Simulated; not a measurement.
# GaPN at 11 levels of theory: results, times and hardware

GaPN has 3 atoms, and is taken here as neutral and with spin multiplicity 2. A run at the CCSDT(Q)/cc-pVTZ level (107 basis functions) took 72 s, on one NVIDIA H100 GPU and 2 threads of an AMD EPYC 7R13 (Zen 3).

Neighbour distances: Ga–P 2.42 Å, Ga–N 1.83 Å, P–N 1.71 Å. Single points, computed with an electronic-structure code. Settings: cc-pVTZ (107 functions); unrestricted.

| Method | Energy (hartree) | Correlation energy (hartree) | Wall time | Hardware | Notes |
| --- | --- | --- | --- | --- | --- |
| PBE | −2320.46634 | – | 21 s | 1 × NVIDIA H100 + 2 threads, AMD EPYC 7R13 (Zen 3) |  |
| B97M-V | −2320.49550 | – | 28 s | 1 × NVIDIA H100 + 2 threads, AMD EPYC 7R13 (Zen 3) |  |
| r²SCAN | −2320.90122 | – | 15 s | 1 × NVIDIA H100 + 2 threads, AMD EPYC 7R13 (Zen 3) |  |
| HF | −2318.45284 | – | 20 s | 1 thread, AMD EPYC 7R13 (Zen 3) |  |
| B3LYP | −2321.03510 | – | 6.0 s | 1 × NVIDIA H100 + 2 threads, AMD EPYC 7R13 (Zen 3) |  |
| PBE0 | −2320.51927 | – | 13 s | 1 × NVIDIA H100 + 2 threads, AMD EPYC 7R13 (Zen 3) |  |
| ωB97M-V | −2320.83394 | – | 9.0 s | 1 × NVIDIA H100 + 2 threads, AMD EPYC 7R13 (Zen 3) |  |
| B2PLYP | −2320.39992 | – | 12 s | 1 × NVIDIA H100 + 2 threads, AMD EPYC 7R13 (Zen 3) | 20 frozen orbitals |
| RPA@PBE | −2319.04041 | −0.64888 | 14 s | 1 × NVIDIA H100 + 2 threads, AMD EPYC 7R13 (Zen 3) | 20 frozen orbitals |
| CCSD(T) | −2318.87290 | −0.42380 | 25 s | 1 × NVIDIA H100 + 2 threads, AMD EPYC 7R13 (Zen 3) | 20 frozen orbitals |
| CCSDT(Q) | −2318.87893 | −0.42982 | 72 s | 1 × NVIDIA H100 + 2 threads, AMD EPYC 7R13 (Zen 3) | 20 frozen orbitals |

No ratio to PBE is drawn for the higher levels, because of searches for a lower state. Some correlated runs don't start from the lowest Hartree–Fock determinant. ⟨S²⟩ of the unrestricted determinant reaches 1.31, against 0.75 for a pure spin state. CCSDT(Q) lies 6.03 millihartree below CCSD(T). The T1 diagnostic reaches 0.096, so coupled cluster is less dependable here than usual. A busy host probably lengthened several of these runs.

The CCSDT(Q) run was launched with `dft run in.yaml --threads 2 --pin off --events-out ev --progress --plain --max-ram 24576MiB --backend cuda --devices 0, --max-vram 18GiB`.

Each time is the wall time of a single run on a shared host, where other jobs can slow it. Other jobs may have used the GPU too. The program was a development build of December 2026, and later builds may differ in speed. Unless noted, its times include a search for a lower state from other starts. The results hold for the settings shown, and need not be converged.
